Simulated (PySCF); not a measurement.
# What ωB97X and PBE0 cost for C5H7O2

C5H7O2 (SMILES CC#CC([O-])OC) has 14 atoms, and is taken here with a charge of −1 and with spin multiplicity 1. An NMR calculation at the PBE0/pcSseg-1 level (154 basis functions) took 13 s in PySCF, on 1 thread of an Arm Neoverse V1. Every run below took under a minute.

Neighbour distances: C–O 1.29 to 1.51 Å, C–C 1.22 to 1.52 Å, C–H 1.10 to 1.13 Å. NMR calculation, run with PySCF 2.14.0 (with in-house routines). Settings: pcSseg-1 (154 functions); density fitting. PBE0 took 13 s on 1 thread of an Arm Neoverse V1. Result: mean C shielding 121.7 ppm, mean H shielding 28.30 ppm, HOMO–LUMO gap 5.17 eV.

The geometry is the same as above. Single point, run with PySCF 2.14.0 (with in-house routines). Settings: ma-def2-TZVP (287 functions); density fitting; continuum solvent, dichloromethane. ωB97X-D3(BJ) took 19 s on 1 thread of an Arm Neoverse V1. Result: energy −345.47463 hartree, HOMO–LUMO gap 9.26 eV.

Times are wall-clock times, each measured once on a shared host, where other jobs can slow it. The results hold for the settings shown, and need not be converged.
